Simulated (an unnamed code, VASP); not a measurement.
# The cost of calculations on AsTe

The system is a crystal of composition AsTe. A relaxation of cell and atoms at the r²SCAN level (2 atoms, 6×6×6 k mesh) finished in 78 s in VASP, with 1 MPI rank on an AMD EPYC (Zen 5).

Starting cell: 2 atoms, space group Pm-3m, edges of 3.644 Å, angles of 90°, 24.19 Å³ per atom. Relaxation of cell and atoms, computed with VASP 6.6.1. Settings: plane waves to 550 eV with PAW (As, Te); a 6×6×6 k mesh; no spin polarisation. r²SCAN took 78 s with 1 MPI rank on an AMD EPYC (Zen 5). Result: relaxed volume 23.69 Å³/atom, no gap.

The time of r²SCAN includes a first relaxation with PBE, which took 12 s.

Starting cell: 2 atoms, space group P4/mmm, edges of 3.750, 3.750 and 4.441 Å, angles of 90°, 31.22 Å³ per atom. Relaxation of cell and atoms, run with the unnamed code. Settings: plane waves to 420 eV with PAW; a 4×4×4 k mesh; no spin polarisation; PBE. Result: relaxed volume 23.90 Å³/atom, no gap.

Each step of the r²SCAN run was launched with `mpirun -np 1 vasp_std > vasp.out`.

Times are wall-clock times, each measured once on a shared host, where other jobs can slow it. The unnamed code was a development build of December 2026. Results belong to these settings; their convergence is not shown here.
